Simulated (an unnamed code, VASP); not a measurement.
# ReZn: results and run times by method

The system is a crystal of composition ReZn. A relaxation of cell and atoms at the r²SCAN level (2 atoms, 6×6×6 k mesh) took 10 s in the unnamed code, on 1 thread of an Arm Neoverse V1.

Starting cell: 2 atoms, space group Pm-3m, edges of 3.159 Å, angles of 90°, 15.77 Å³ per atom. Relaxation of cell and atoms, computed with the unnamed code. Settings: plane waves to 500 eV with PAW; a 6×6×6 k mesh; no spin polarisation. r²SCAN took 10 s on 1 thread of an Arm Neoverse V1. Result: relaxed volume 13.73 Å³/atom, no gap.

Starting cell: 2 atoms, space group Pm-3m, edges of 3.044 Å, angles of 90°, 14.10 Å³ per atom. Relaxation of cell and atoms, run with VASP 6.6.1. Settings: plane waves to 600 eV with PAW (Re, Zn); an 18×18×18 k mesh; no spin polarisation; PBE. Result: relaxed volume 14.10 Å³/atom, no gap.

The r²SCAN run was launched with `dft run input.yaml --threads 1 --pin off --max-ram 2560MiB --backend cpu --events-out ev --progress --plain --runs-dir out`.

Times are wall-clock times, each measured once on a shared host, where other jobs can slow it. The unnamed code was a development build of December 2026, and later builds may differ in speed. Results belong to these settings; their convergence is not shown here.
